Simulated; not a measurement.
# Timings for WN2: PBE, B3LYP and more

The system is a crystal of composition WN2. A run at the B3LYP level (3 atoms, 6×6×6 k mesh) finished in 39 s, on one NVIDIA H100 GPU and 2 threads of an AMD EPYC 7R13 (Zen 3). Every run below took under five minutes.

Cell: 3 atoms, space group R-3m, edges of 5.716 Å, angles of 29.3°, 13.18 Å³ per atom. Single points with forces and stress, computed with an electronic-structure code. Settings: no spin polarisation.

| Method | Basis | k mesh | Gap (eV) | Pressure (GPa) | Largest force (eV/Å) | Wall time | Hardware | Notes |
| --- | --- | --- | --- | --- | --- | --- | --- | --- |
| PBE | PAW, 420 eV | 6×6×6 | none | −18.2 | 0.851 | 1.6 s | 1 thread, Arm Neoverse V1 |  |
| r²SCAN | PAW, 500 eV | 11×11×11 | none | −22.9 | 0.423 | 11 s | 1 thread, Intel Xeon at 2.3 GHz | also bands on a path |
| HF | PAW, 420 eV | 6×6×6 | none | −23.6 | 2.618 | 44 s | 1 × NVIDIA H100 + 2 threads, AMD EPYC 7R13 (Zen 3) |  |
| B3LYP | PAW, 420 eV | 6×6×6 | none | −18.3 | 1.103 | 39 s | 1 × NVIDIA H100 + 2 threads, AMD EPYC 7R13 (Zen 3) | also fields on a grid |
| HSE06 | PAW, 420 eV | 6×6×6 | none | −25.4 | 1.066 | 69 s | 1 × NVIDIA H100 + 2 threads, AMD EPYC 7R13 (Zen 3) | also bands on a path |
| PBE0 | PAW, 420 eV | 6×6×6 | none | −25.6 | 1.117 | 25 s | 1 × NVIDIA H100 + 2 threads, AMD EPYC 7R13 (Zen 3) |  |

No ratio to PBE is drawn for the higher levels, since the runs differ in hardware and settings.

Starting cell: 3 atoms, space group R-3m, edges of 5.048 Å, angles of 34.6°, 12.36 Å³ per atom. Relaxations of cell and atoms, run with an electronic-structure code. Settings: a 12×12×12 k mesh; no spin polarisation. Each one ran with 1 thread of an Intel Xeon Platinum 8488C (Sapphire Rapids).

| Method | Basis | Relaxed volume (Å³/atom) | Gap (eV) | Wall time |
| --- | --- | --- | --- | --- |
| LDA-D3(BJ) | PAW, 420 eV | 11.24 | none | 56 s |
| r²SCAN-D3(BJ) | PAW, 500 eV | 12.42 | 0.27 | 52 s |

No ratio is drawn from the two times, since the runs differ in settings.

The r²SCAN-D3(BJ) run was launched with `dft run input.yaml --threads 1 --pin off --max-ram 3072MiB --backend cpu --events-out ev --progress --plain --runs-dir out`.

Each time is the wall time of a single run on a shared host, where other jobs can slow it. Other jobs may have used the GPU too. The times of the program are those of a development build of December 2026. Gaps are read on the k mesh, which can miss the band edges. Results belong to these settings; their convergence is not shown here.
